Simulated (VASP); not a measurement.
# GdCu5 at 2 levels of theory: results, times and hardware

The system is a periodic cell of composition GdCu5. A run at the r²SCAN level (12 atoms, 1×3×3 k mesh) took 35 min in VASP, with 1 MPI rank on an AMD EPYC (Zen 5).

Cell: 12 atoms, space group P1, edges of 8.077, 5.101 and 5.060 Å, angles of 120.7°, 88.8° and 92.4°, 14.92 Å³ per atom. Single points with forces, stress and populations, computed with VASP 6.6.1. Settings: a 1×3×3 k mesh; spin-polarised. Hardware for each run: 1 MPI rank on an AMD EPYC (Zen 5).
- PBE (plane waves to 600 eV with PAW (Cu, Gd)): 13 min; no gap, pressure 3.9 GPa, largest force 1.314 eV/Å, net moment 14.32 μB
- r²SCAN (plane waves to 800 eV with PAW (Cu, Gd)): 35 min; no gap, pressure −0.3 GPa, largest force 1.251 eV/Å, net moment 14.76 μB

No ratio is drawn from the two times, since the runs differ in settings. The forces show that the atoms are well away from equilibrium. The time of r²SCAN includes a first step with PBE, which took 15 min.

Each step of the r²SCAN run was launched with `mpirun -np 1 vasp_std > vasp.out`.

Times are wall-clock times, each measured once on a shared host, where other jobs can slow it. The 1×3×3 mesh is coarse, and a denser one would cost more. The results hold for the settings shown, and need not be converged.
